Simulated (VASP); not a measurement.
MgTlSe2: results and run times by method

The system is a crystal of composition MgTlSe2. A run at the HSE06 level (8 atoms, 2×2×2 k mesh) finished in 17 min in VASP, with 1 MPI rank on an AMD EPYC (Zen 5).

Cell: 8 atoms, space group I4/mcm, edges of 6.300, 6.536 and 6.536 Å, angles of 103.4°, 118.8° and 61.2°, 25.82 Å³ per atom. Single points with forces and stress, computed with VASP 6.6.1. Settings: plane waves to 520 eV with PAW (Mg, Se, Tl_d); no spin polarisation.

Method  k mesh  Gap (eV)  Pressure (GPa)  Largest force (eV/Å)  Wall time  Hardware                                          Notes
PBE     7×7×7   none      4.3             1.169                 4.9 min    1 MPI rank, Intel Xeon Platinum 8375C (Ice Lake)  also fields on a grid
HSE06   2×2×2   none      3.4             1.154                 17 min     1 MPI rank, AMD EPYC (Zen 5)

No ratio is drawn from the two times, since the runs differ in hardware and settings. The forces show that the atoms are well away from equilibrium. The time of HSE06 includes a first step with PBE, which took 35 s.

Each step of the HSE06 run was launched with:
    mpirun -np 1 vasp_std > vasp.out

Times are wall-clock times, each measured once on a shared host, where other jobs can slow it. The 2×2×2 mesh is coarse, and a denser one would cost more. Results belong to these settings; their convergence is not shown here.
